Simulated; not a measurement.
# C4H7FSi: results and run times by method

C4H7FSi (SMILES C=CC(F)=C[SiH3]) has 13 atoms, and is taken here as neutral and with spin multiplicity 1. A run at the CCSD(T)/def2-SVP level (123 basis functions) took 25 s, on 2 threads of an AMD EPYC 7R43 (Zen 3). Every run below took under a minute.

Neighbour distances include: Si–C 1.87 Å, C–F 1.34 Å, C–C 1.34 to 1.45 Å, Si–H 1.49 Å. Single points, run with an electronic-structure code. Each one ran with 2 threads of an AMD EPYC 7R43 (Zen 3).
- MP2 (def2-TZVPP, 295 functions; 10 frozen orbitals): 13 s; energy −545.00005 hartree, correlation energy −1.01067 hartree
- CCSD(T) (def2-SVP, 123 functions; 10 frozen orbitals): 25 s; energy −544.48863 hartree, correlation energy −0.89810 hartree

No cost ratio is given, since the runs differ in settings.

Another geometry was used too. Neighbour distances include: Si–C 1.88 Å, C–F 1.36 Å, C–C 1.33 to 1.45 Å, Si–H 1.46 to 1.47 Å. Single point, run with an electronic-structure code. Settings: def2-SVP (123 functions); no search from other starts. r²SCAN-D4 took 2.4 s on 2 threads of an AMD EPYC 7R43 (Zen 3). Result: energy −545.47384 hartree, HOMO–LUMO gap 4.06 eV.

The CCSD(T)/def2-SVP run was launched with `dft run input.yaml --threads 2 --pin off --max-ram 5220MiB --events-out events.jsonl --progress --plain --runs-dir runs`.

Times are wall-clock times, each measured once on a shared host, where other jobs can slow it. The times of the program are those of a development build of December 2026. Unless noted, its times include a search for a lower state from other starts. Results belong to these settings; their convergence is not shown here.
